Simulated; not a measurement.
# What r²SCAN and CCSD(T) cost for C8H7B

C8H7B (SMILES C#CC1=CB(C=C)C=C1) has 16 atoms, and is taken here as neutral and with spin multiplicity 1. A run at the CCSD(T)/def2-SVP level (161 basis functions) took 2.7 min, on 2 threads of an Intel Xeon at 2.5 GHz (Skylake/Cascade Lake). Every run below took under five minutes.

Neighbour distances: C–C 1.22 to 1.52 Å, B–C 1.54 to 1.59 Å, C–H 1.07 to 1.10 Å. Single points, run with an electronic-structure code. Each one ran with 2 threads of an Intel Xeon at 2.5 GHz (Skylake/Cascade Lake).
- MP2 (def2-TZVPP, 377 functions; 9 frozen orbitals): 86 s; energy −333.02624 hartree, correlation energy −1.32679 hartree
- CCSD(T) (def2-SVP, 161 functions; 9 frozen orbitals): 2.7 min; energy −332.55198 hartree, correlation energy −1.21499 hartree

No cost ratio is given, since the runs differ in settings.

Another geometry was used too. Neighbour distances: C–C 1.20 to 1.50 Å, B–C 1.54 to 1.58 Å, C–H 1.05 to 1.09 Å. Single point, run with an electronic-structure code. Settings: def2-SVP (161 functions); no search from other starts. r²SCAN-D4 took 8.1 s on 2 threads of an Intel Xeon at 2.5 GHz (Skylake/Cascade Lake). Result: energy −333.32550 hartree, HOMO–LUMO gap 1.79 eV.

The CCSD(T)/def2-SVP run was launched with `dft run input.yaml --threads 2 --pin off --max-ram 5220MiB --events-out events.jsonl --progress --plain --runs-dir runs`.

Each time is the wall time of a single run on a shared host, where other jobs can slow it. The program was a development build of December 2026, and later builds may differ in speed. Unless noted, its times include a search for a lower state from other starts. The results hold for the settings shown, and need not be converged.
